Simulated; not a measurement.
# CdBr2: results and run times by method

CdBr2 has 3 atoms, and is taken here as neutral and with spin multiplicity 3, which need not be its ground state. A run at the RPA@PBE/def2-TZVP level (136 basis functions) took 3.1 s, on 4 threads of an Arm Neoverse V2, building on an earlier run.

Neighbour distances: Cd–Br 2.75 Å. Single points, run with an electronic-structure code. Settings: def2-TZVP (136 functions); unrestricted; no search from other starts; core potential; started from an earlier run. Each run used 4 threads of an Arm Neoverse V2.

| Method | Energy (hartree) | Correlation energy (hartree) | Wall time | Notes |
| --- | --- | --- | --- | --- |
| PBE-D4 | −5315.32896 | – | 1.8 s |  |
| revPBE-D4 | −5315.71170 | – | 1.9 s |  |
| B97M-V | −5315.15884 | – | 9.0 s |  |
| r²SCAN-D4 | −5316.12277 | – | 4.8 s |  |
| PBE0-D4 | −5315.49231 | – | 3.3 s |  |
| ωB97M-V | −5315.73435 | – | 15 s |  |
| ωB97X-V | −5315.57946 | – | 9.0 s |  |
| MP2 | −5312.75140 | −1.02237 | 2.6 s | 18 frozen orbitals |
| RPA@PBE | −5313.11723 | −1.44959 | 3.1 s | 18 frozen orbitals |

No ratio to PBE-D4 is drawn for the higher levels, because of a start from an earlier run.

The RPA@PBE run was launched with `dft run in.yaml --threads 4 --pin off --events-out ev --progress --plain --max-ram 3916MiB`.

Times are wall-clock times, each measured once on a host shared with other jobs, which makes it rough. The program was a development build of December 2026, and later builds may differ in speed. Results belong to these settings; their convergence is not shown here.
